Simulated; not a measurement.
# Timings for SnSiH3Cl3: r²SCAN, CCSD(T) and more

SnSiH3Cl3 (SMILES Cl[SiH2][SnH]([Cl])[Cl]) has 8 atoms, and is taken here as neutral and with spin multiplicity 1. A run at the CCSD(T)/def2-SVP level (113 basis functions) needed 20 s, on 2 threads of an Intel Xeon Platinum 8259CL (Cascade Lake). Every run below took under a minute.

Neighbour distances include: Sn–Cl 2.35 to 2.36 Å, Sn–Si 2.57 Å, Si–Cl 2.07 Å, Sn–H 1.71 Å. Single points, run with an electronic-structure code. Settings: core potential. Each one ran with 2 threads of an Intel Xeon Platinum 8259CL (Cascade Lake).
- MP2 (def2-TZVPP, 260 functions; 24 frozen orbitals): 16 s; energy −1883.73340 hartree, correlation energy −1.00199 hartree
- CCSD(T) (def2-SVP, 113 functions; 24 frozen orbitals): 20 s; energy −1882.81259 hartree, correlation energy −0.67140 hartree

No cost ratio is given, since the runs differ in settings.

Another geometry was used too. Neighbour distances include: Sn–Cl 2.34 Å, Sn–Si 2.61 Å, Si–Cl 1.98 Å, Sn–H 1.78 Å. Single point, run with an electronic-structure code. Settings: def2-SVP (113 functions); no search from other starts; core potential. r²SCAN-D4 took 2.3 s on 2 threads of an Intel Xeon Platinum 8259CL (Cascade Lake). Result: energy −1885.76614 hartree, HOMO–LUMO gap 4.94 eV.

The CCSD(T)/def2-SVP run was launched with `dft run input.yaml --threads 2 --pin off --max-ram 5220MiB --events-out events.jsonl --progress --plain --runs-dir runs`.

Times are wall-clock times, each measured once on a shared host, where other jobs can slow it. The times of the program are those of a development build of December 2026. Unless noted, its times include a search for a lower state from other starts. Results belong to these settings; their convergence is not shown here.
